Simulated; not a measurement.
# What PBE and CCSD(T) cost for CHNNaS

CHNNaS has 5 atoms, and is taken here with a charge of +1 and with spin multiplicity 1. A run at the CCSD(T)/def2-TZVPP level (150 basis functions) finished in 24 s, on 2 threads of an Arm Neoverse V1. Every run below took under a minute.

Neighbour distances: C–S 1.67 Å, Na–N 2.25 Å, C–N 1.15 Å, S–H 1.35 Å. Single points, computed with an electronic-structure code. Settings: def2-TZVPP (150 functions). Hardware for each run: 2 threads of an Arm Neoverse V1.

| Method | Energy (hartree) | Correlation energy (hartree) | HOMO–LUMO gap (eV) | Wall time | Notes |
| --- | --- | --- | --- | --- | --- |
| PBE-D4 | −653.40796 | – | – | 1.6 s |  |
| r²SCAN-D4 | −653.69383 | – | – | 3.6 s |  |
| B3LYP-D4 | −653.83628 | – | – | 2.3 s |  |
| PBE0-D4 | −653.45184 | – | 7.12 | 2.1 s |  |
| ωB97M-V | −653.73969 | – | – | 7.0 s |  |
| CCSD(T) | −652.89521 | −0.72262 | – | 24 s | 8 frozen orbitals |

With matching settings and hardware, r²SCAN-D4 took about 2.3 times as long as PBE-D4, ωB97M-V about 4.4 times and CCSD(T) about 15 times.

The CCSD(T) run was launched with `dft run in.yaml --threads 2 --pin off --events-out ev --progress --plain --max-ram 4352MiB`.

Each time is the wall time of a single run on a host shared with other jobs, which makes it rough. The times of the program are those of a development build of December 2026. Unless noted, its times include a search for a lower state from other starts. The results hold for the settings shown, and need not be converged.
